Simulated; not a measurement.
# C2H4BNO: results and run times by method

C2H4BNO (SMILES B1C=NCO1) has 9 atoms, and is taken here as neutral and with spin multiplicity 3, which need not be its ground state. A run at the PBE-QIDH/def2-TZVP level (179 basis functions) needed 17 s, on 2 threads of an Arm Neoverse V1.

Neighbour distances include: C–O 1.42 Å, B–O 1.35 Å, C–N 1.28 to 1.43 Å, B–C 1.57 Å. Single point, run with an electronic-structure code. Settings: def2-TZVP (179 functions); unrestricted. PBE-QIDH (5 frozen orbitals) took 17 s on 2 threads of an Arm Neoverse V1. Result: energy −233.09813 hartree.

Another geometry was used too. Neighbour distances include: C–O 1.72 Å, B–O 1.41 Å, C–N 1.29 to 1.69 Å, B–N 1.90 Å. No bond of normal length joins C2H3BNO and H, which come within 1.36 Å. The geometry need not be a minimum. Single point, run with an electronic-structure code. Settings: cc-pVTZ (206 functions); unrestricted. ωB97X-V took 19 s on 2 threads of an Arm Neoverse V1. Result: energy −232.72169 hartree.

The PBE-QIDH/def2-TZVP run was launched with `dft run in.yaml --threads 2 --pin off --events-out ev --progress --plain --max-ram 4352MiB`.

Times are wall-clock times, each measured once on a shared host, where other jobs can slow it. The times of the program are those of a development build of December 2026. Unless noted, its times include a search for a lower state from other starts. Results belong to these settings; their convergence is not shown here.
